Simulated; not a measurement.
# The cost of calculations on C5H10BF

C5H10BF (SMILES BC1CCC(F)C1) has 17 atoms, and is taken here as neutral and with spin multiplicity 1. A run at the CCSD(T)/def2-SVP level (148 basis functions) finished in 66 s, on 2 threads of an Arm Neoverse V1. Every run below took under five minutes.

Neighbour distances include: C–F 1.40 Å, C–C 1.52 to 1.56 Å, B–C 1.55 Å, C–H 1.10 to 1.12 Å. Single points, computed with an electronic-structure code. Each run used 2 threads of an Arm Neoverse V1.

| Method | Basis | Energy (hartree) | Correlation energy (hartree) | Wall time | Notes |
| --- | --- | --- | --- | --- | --- |
| MP2 | def2-TZVPP (357 functions) | −320.58130 | −1.19627 | 20 s | 7 frozen orbitals |
| CCSD(T) | def2-SVP (148 functions) | −320.08858 | −1.06534 | 66 s | 7 frozen orbitals |

No cost ratio is given, since the runs differ in settings.

Another geometry was used too. Neighbour distances include: C–F 1.39 Å, C–C 1.53 to 1.54 Å, B–C 1.57 Å, C–H 1.09 to 1.10 Å. Single point, run with an electronic-structure code. Settings: def2-SVP (148 functions); no search from other starts. r²SCAN-D4 took 4.2 s on 2 threads of an Arm Neoverse V1. Result: energy −320.78735 hartree, HOMO–LUMO gap 5.31 eV.

The CCSD(T)/def2-SVP run was launched with `dft run input.yaml --threads 2 --pin off --max-ram 5220MiB --events-out events.jsonl --progress --plain --runs-dir runs`.

Each time is the wall time of a single run on a host shared with other jobs, which makes it rough. The program was a development build of December 2026, and later builds may differ in speed. Unless noted, its times include a search for a lower state from other starts. Results belong to these settings; their convergence is not shown here.
